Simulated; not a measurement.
The cost of calculations on Ga24AlC3N24H9

The system is a slab of composition Ga24AlC3N24H9. A run at the HSE06-D3(BJ) level (61 atoms, 1×1×1 k mesh) finished in 11 s, on one NVIDIA H100 GPU and 4 threads of an AMD EPYC 7R13 (Zen 3). Every run below took under a minute.

Cell: 61 atoms, edges of 9.567, 10.370 and 19.182 Å, angles of 90°. Single points, run with an electronic-structure code. Settings: a 1×1×1 k mesh; no spin polarisation. Each run used one NVIDIA H100 GPU and 4 threads of an AMD EPYC 7R13 (Zen 3).

Method        Basis        Gap (eV)  Largest force (eV/Å)  Wall time  Notes
PBE-D3(BJ)    PAW, 420 eV  0.84      2.396                 2.8 s      also forces
r²SCAN+rVV10  PAW, 500 eV  1.02      2.872                 11 s       also forces
HSE06-D3(BJ)  PAW, 420 eV  1.81      –                     11 s

No ratio to PBE-D3(BJ) is drawn for r²SCAN+rVV10 or HSE06-D3(BJ), since the runs differ in settings. From PBE-D3(BJ) to HSE06-D3(BJ) the gap goes from 0.84 to 1.81 eV. The forces show that the atoms are well away from equilibrium.

Times are wall-clock times, each measured once on a shared host, where other jobs can slow it. Other jobs may have used the GPU too. The program was a development build of December 2026, and later builds may differ in speed. Gaps lie between the cell's highest filled and lowest empty level on the k mesh. The results hold for the settings shown, and need not be converged.
